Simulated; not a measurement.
How long does CCSD(T) take for C5H4Cl2O2?

C5H4Cl2O2 (SMILES O=C1OC=CC1C(Cl)Cl) has 13 atoms, and is taken here as neutral and with spin multiplicity 1. A run at the CCSD(T)/def2-SVP level (154 basis functions) took 50 s, on 4 threads of an Arm Neoverse V2. Every run below took under a minute.

Neighbour distances: C–Cl 1.79 to 1.80 Å, C–O 1.19 to 1.38 Å, C–C 1.34 to 1.54 Å, C–H 1.09 to 1.10 Å. Single points, computed with an electronic-structure code. Hardware for each run: 4 threads of an Arm Neoverse V2.

Method   Basis                       Energy (hartree)  Correlation energy (hartree)  Wall time  Notes
MP2      def2-TZVPP (357 functions)  −1262.15476       −1.63043                      13 s       17 frozen orbitals
CCSD(T)  def2-SVP (154 functions)    −1261.19604       −1.38568                      50 s       17 frozen orbitals

No ratio is drawn from the two times, since the runs differ in settings.

Another geometry was used too. Neighbour distances: C–Cl 1.78 Å, C–O 1.19 to 1.37 Å, C–C 1.33 to 1.54 Å, C–H 1.07 to 1.10 Å. Single point, run with an electronic-structure code. Settings: def2-SVP (154 functions); no search from other starts. r²SCAN-D4 took 2.3 s on 4 threads of an Arm Neoverse V2. Result: energy −1262.98396 hartree.

The CCSD(T)/def2-SVP run was launched with:
    dft run input.yaml --threads 4 --pin off --max-ram 7830MiB --events-out events.jsonl --progress --plain --runs-dir runs

Times are wall-clock times, each measured once on a shared host, where other jobs can slow it. The program was a development build of December 2026, and later builds may differ in speed. Unless noted, its times include a search for a lower state from other starts. The results hold for the settings shown, and need not be converged.
